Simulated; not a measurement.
# CH7AlOS: results and run times by method

CH7AlOS has 11 atoms, and is taken here as neutral and with spin multiplicity 1. A run at the PBE0-D4/def2-SVP level (99 basis functions) finished in 25 s, on 4 threads of an Intel Xeon at 2.7 GHz. Every run below took under a minute.

Neighbour distances at the start include: Al–S 2.25 Å, Al–O 1.72 Å, Al–C 1.95 Å, S–H 1.36 Å. No bond of normal length joins CH5AlOS and H2, which come within 2.51 Å. Geometry optimisation, computed with an electronic-structure code. Settings: def2-SVP (99 functions). PBE took 18 s on 2 threads of an AMD EPYC 9R14 (Zen 4). Result: energy −757.49030 hartree, dipole 1.33 D.

Another geometry was used too. Neighbour distances include: Al–S 2.34 Å, Al–O 1.67 Å, Al–C 1.94 Å, S–H 1.35 Å. The geometry need not be a minimum. Single point with forces, computed with an electronic-structure code. Settings: def2-SVP (99 functions); no search from other starts. PBE0-D4 took 25 s on 4 threads of an Intel Xeon at 2.7 GHz. Result: energy −757.53245 hartree.

The PBE0-D4 run was launched with `dft run in.yaml --threads 4 --pin off --events-out ev --progress --plain --max-ram 9574MiB`.

Each time is the wall time of a single run on a host shared with other jobs, which makes it rough. The times of the program are those of a development build of December 2026. Unless noted, its times include a search for a lower state from other starts. The results hold for the settings shown, and need not be converged.
